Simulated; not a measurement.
# La7Al7SbO24 at 2 levels of theory: results, times and hardware

The system is a supercell of composition La7Al7SbO24. A run at the HSE06 level (39 atoms, 1×1×1 shifted k mesh) took 96 s, on one NVIDIA H100 GPU and 2 threads of an AMD EPYC 7R13 (Zen 3). Every run below took under five minutes.

Cell: 39 atoms, edges of 7.544 Å, angles of 90°, 11.01 Å³ per atom. Single points with forces, populations and analysis of states, computed with an electronic-structure code. Settings: a 1×1×1 shifted k mesh; spin-polarised; symmetry off.

| Method | Basis | Gap (eV) | Largest force (eV/Å) | Net moment (μB) | Wall time | Hardware | Notes |
| --- | --- | --- | --- | --- | --- | --- | --- |
| r²SCAN | PAW, 500 eV | 0.08 | 0.305 | 1.00 | 2.0 min | 2 threads, AMD EPYC 7R13 (Zen 3) | also fields on a grid |
| HSE06 | PAW, 420 eV | 0.43 | 0.570 | 1.00 | 96 s | 1 × NVIDIA H100 + 2 threads, AMD EPYC 7R13 (Zen 3) |  |

No ratio is drawn from the two times, since the runs differ in hardware and settings. At one k point in this cell, the results of HSE06 may be off.

The HSE06 run was launched with `dft run in.yaml --threads 2 --pin off --max-ram 19000MiB --runs-dir r --events-out ev --progress --plain --backend cuda --devices 0, --max-vram 18GiB`.

Times are wall-clock times, each measured once on a shared host, where other jobs can slow it. Other jobs may have used the GPU too. The times of the program are those of a development build of December 2026. With spin, its times can include a search for a lower state. Gaps lie between the cell's highest filled and lowest empty level on the k mesh. The 1×1×1 mesh is coarse, and a denser one would cost more. Results belong to these settings; their convergence is not shown here.
